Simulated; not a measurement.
# Al2H4O2 at 6 levels of theory: results, times and hardware

Al2H4O2 has 8 atoms, and is taken here as neutral and with spin multiplicity 1. A run at the CCSD(T)/def2-TZVPP level (202 basis functions) needed 45 s, on 2 threads of an AMD EPYC 7R13 (Zen 3). Every run below took under a minute.

Neighbour distances: Al–Al 2.39 Å, Al–O 1.74 to 2.01 Å, Al–H 1.59 to 1.60 Å, O–H 0.96 to 0.97 Å. Single points, run with an electronic-structure code. Settings: def2-TZVPP (202 functions). Each one ran with 2 threads of an AMD EPYC 7R13 (Zen 3).
- PBE-D4: 2.1 s; energy −637.42467 hartree
- r²SCAN-D4: 4.1 s; energy −637.73019 hartree
- B3LYP-D4: 2.7 s; energy −637.91228 hartree
- PBE0-D4: 2.7 s; energy −637.46619 hartree, HOMO–LUMO gap 3.99 eV
- ωB97M-V: 9.0 s; energy −637.77281 hartree
- CCSD(T) (12 frozen orbitals): 45 s; energy −636.72805 hartree, correlation energy −0.70179 hartree

At the same numerical settings on the same kind of machine, r²SCAN-D4 took about 2.0 times as long as PBE-D4, ωB97M-V about 4.4 times and CCSD(T) about 22 times.

The CCSD(T) run was launched with `dft run in.yaml --threads 2 --pin off --events-out ev --progress --plain --max-ram 4352MiB`.

Times are wall-clock times, each measured once on a shared host, where other jobs can slow it. The program was a development build of December 2026, and later builds may differ in speed. Unless noted, its times include a search for a lower state from other starts. Results belong to these settings; their convergence is not shown here.
